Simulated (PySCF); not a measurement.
# Timings for TbH2O2: PBE and CAM-B3LYP

TbH2O2 has 5 atoms, and is taken here with a charge of +1 and with spin multiplicity 1. A run at the CAM-B3LYP level (71 basis functions) took 2.8 s in PySCF, on 2 threads of an Arm Neoverse V2, building on an earlier run. Every run below took under ten seconds.

Neighbour distances: Tb–O 1.96 Å, O–H 0.96 Å. Single points with forces, computed with PySCF 2.14.0. Settings: Tb lcecp-1-SVP with ECP54, O def2-SVP, H def2-SVP (71 functions); density fitting; 8 f electrons in the core, outside the multiplicity; started from an earlier run. Each run used 2 threads of an Arm Neoverse V2.

| Method | Energy (hartree) | HOMO–LUMO gap (eV) | Wall time |
| --- | --- | --- | --- |
| PBE | −187.76995 | 4.27 | 2.5 s |
| CAM-B3LYP | −187.83154 | 8.70 | 2.8 s |

No ratio is drawn from the two times, because of a start from an earlier run.

The CAM-B3LYP run was launched with `OMP_NUM_THREADS=2 python run.py`.

Each time is the wall time of a single run on a shared host, where other jobs can slow it. Results belong to these settings; their convergence is not shown here.
